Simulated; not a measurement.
# How long does PBE0 take for C2H6ClGa?

C2H6ClGa has 10 atoms, and is taken here with a charge of −1 and with spin multiplicity 2. A run at the PBE0-D4/def2-TZVPD level (228 basis functions) finished in 21 s, on 4 threads of an Arm Neoverse V2, building on an earlier run. Every run below took under a minute.

Neighbour distances: Ga–Cl 2.19 Å, Ga–C 1.97 Å, C–H 1.11 Å. Single points, run with an electronic-structure code. Settings: def2-TZVPD (228 functions); unrestricted; no search from other starts; started from an earlier run. Hardware for each run: 4 threads of an Arm Neoverse V2.

| Method | Energy (hartree) | Wall time |
| --- | --- | --- |
| PBE-D4 | −2464.38584 | 12 s |
| r²SCAN-D4 | −2464.88201 | 28 s |
| PBE0-D4 | −2464.47362 | 21 s |

No ratio to PBE-D4 is drawn for r²SCAN-D4 or PBE0-D4, because of a start from an earlier run. The highest filled level lies above zero in at least one run, where the extra charge is then held only by the finite basis.

The PBE0-D4 run was launched with `dft run in.yaml --threads 4 --pin off --events-out ev --progress --plain --max-ram 3916MiB`.

Times are wall-clock times, each measured once on a shared host, where other jobs can slow it. The program was a development build of December 2026, and later builds may differ in speed. The results hold for the settings shown, and need not be converged.
